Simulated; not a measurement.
Timings for NiSi64: PBE, HSE06 and more

The system is a supercell of composition NiSi64 with a charge of +2 per cell. A run at the HSE06 level (65 atoms, 1×1×1 shifted k mesh) took 68 s, on one NVIDIA H100 GPU and 2 threads of an AMD EPYC 7R13 (Zen 3). Every run below took under five minutes.

Cell: 65 atoms, edges of 10.866 Å, angles of 90°, 19.74 Å³ per atom. Single points with forces, populations and analysis of states, run with an electronic-structure code. Settings: a 1×1×1 shifted k mesh; no spin polarisation; symmetry off. Each one ran with one NVIDIA H100 GPU and 2 threads of an AMD EPYC 7R13 (Zen 3).

Method  Basis        Gap (eV)  Largest force (eV/Å)  Wall time
LDA     PAW, 420 eV  0.20      0.111                 16 s
PBE     PAW, 420 eV  0.21      0.113                 18 s
r²SCAN  PAW, 500 eV  0.24      0.044                 18 s
HSE06   PAW, 420 eV  –         0.133                 68 s
PBE0    PAW, 420 eV  –         0.157                 65 s

No ratio to PBE is drawn for r²SCAN, HSE06 or PBE0, because of different settings or a GPU on a shared host. At one k point in this cell, the results of HSE06 and PBE0 may be off.

The HSE06 run was launched with:
    dft run in.yaml --threads 2 --pin off --max-ram 30400MiB --runs-dir r --events-out ev --progress --plain --backend cuda --devices 0, --max-vram 18GiB

Each time is the wall time of a single run on a shared host, where other jobs can slow it. Other jobs may have used the GPU too. The program was a development build of December 2026, and later builds may differ in speed. Gaps lie between the cell's highest filled and lowest empty level on the k mesh. Results belong to these settings; their convergence is not shown here.
